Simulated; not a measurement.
# Timings for C2H2AlClO: PBE-QIDH and MP2

C2H2AlClO has 7 atoms, and is taken here as neutral and with spin multiplicity 3, which need not be its ground state. A run at the MP2/aug-pcseg-2 level (284 basis functions) needed 79 s, on 2 threads of an Arm Neoverse V2. Every run below took under five minutes.

Neighbour distances include: Al–Cl 2.07 Å, Al–O 1.77 Å, Al–C 1.88 to 2.13 Å, C–O 1.37 Å. Single points with forces, run with an electronic-structure code. Each one ran with 2 threads of an Arm Neoverse V2.

| Method | Basis | Energy (hartree) | Correlation energy (hartree) | Wall time | Notes |
| --- | --- | --- | --- | --- | --- |
| PBE-QIDH | def2-mTZVPP (121 functions) | −854.58968 | – | 12 s | 13 frozen orbitals; unrestricted |
| MP2 | aug-pcseg-2 (284 functions) | −854.12488 | −0.92230 | 79 s | no frozen orbitals; restricted open-shell |

No cost ratio is given, since the runs differ in settings.

The MP2/aug-pcseg-2 run was launched with `dft run in.yaml --threads 2 --pin off --events-out ev --progress --plain --max-ram 4352MiB`.

Times are wall-clock times, each measured once on a shared host, where other jobs can slow it. The times of the program are those of a development build of December 2026. Unless noted, its times include a search for a lower state from other starts. The results hold for the settings shown, and need not be converged.
